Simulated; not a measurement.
# How long does r²SCAN take for CHBClF3?

CHBClF3 (SMILES FC(F)(F)BCl) has 7 atoms, and is taken here as neutral and with spin multiplicity 1. A run at the r²SCAN-D4/def2-SVP level (93 basis functions) finished in 2.5 s, on 1 thread of an Arm Neoverse V1. Every run below took under ten seconds.

Neighbour distances: B–Cl 1.66 Å, C–F 1.35 Å, B–C 1.64 Å, B–H 1.17 Å. Single points, run with an electronic-structure code. Hardware for each run: 1 thread of an Arm Neoverse V1.

| Method | Basis | Energy (hartree) | Wall time | Notes |
| --- | --- | --- | --- | --- |
| r²SCAN-D4 | def2-SVP (93 functions) | −822.69924 | 2.5 s | no search from other starts |
| HF | STO-3G (35 functions) | −811.07829 | 0.22 s |  |

No ratio is drawn from the two times, since the runs differ in settings.

The r²SCAN-D4/def2-SVP run was launched with `dft run input.yaml --threads 1 --pin off --max-ram 2610MiB --events-out events.jsonl --progress --plain --runs-dir runs`.

Times are wall-clock times, each measured once on a host shared with other jobs, which makes it rough. The program was a development build of December 2026, and later builds may differ in speed. Unless noted, its times include a search for a lower state from other starts. The results hold for the settings shown, and need not be converged.
